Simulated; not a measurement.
# C2H10N2Sn at 2 levels of theory: results, times and hardware

C2H10N2Sn has 15 atoms, and is taken here with a charge of +1 and with spin multiplicity 2. A run at the PBE-QIDH/def2-mTZVPP level (172 basis functions) needed 26 s, on 4 threads of an Arm Neoverse V2. Every run below took under a minute.

Neighbour distances include: Sn–N 2.03 Å, C–N 1.45 Å, Sn–H 1.70 Å, N–H 1.01 Å. Single points, run with an electronic-structure code. Settings: def2-mTZVPP (172 functions); unrestricted; core potential. Each run used 4 threads of an Arm Neoverse V2.
- ωB97X-V (also forces): 35 s; energy −405.68968 hartree
- PBE-QIDH (8 frozen orbitals): 26 s; energy −405.21884 hartree

No cost ratio is given, since the runs differ in settings.

The PBE-QIDH run was launched with `dft run in.yaml --threads 4 --pin off --events-out ev --progress --plain --max-ram 11315MiB`.

Times are wall-clock times, each measured once on a shared host, where other jobs can slow it. The program was a development build of December 2026, and later builds may differ in speed. Unless noted, its times include a search for a lower state from other starts. The results hold for the settings shown, and need not be converged.
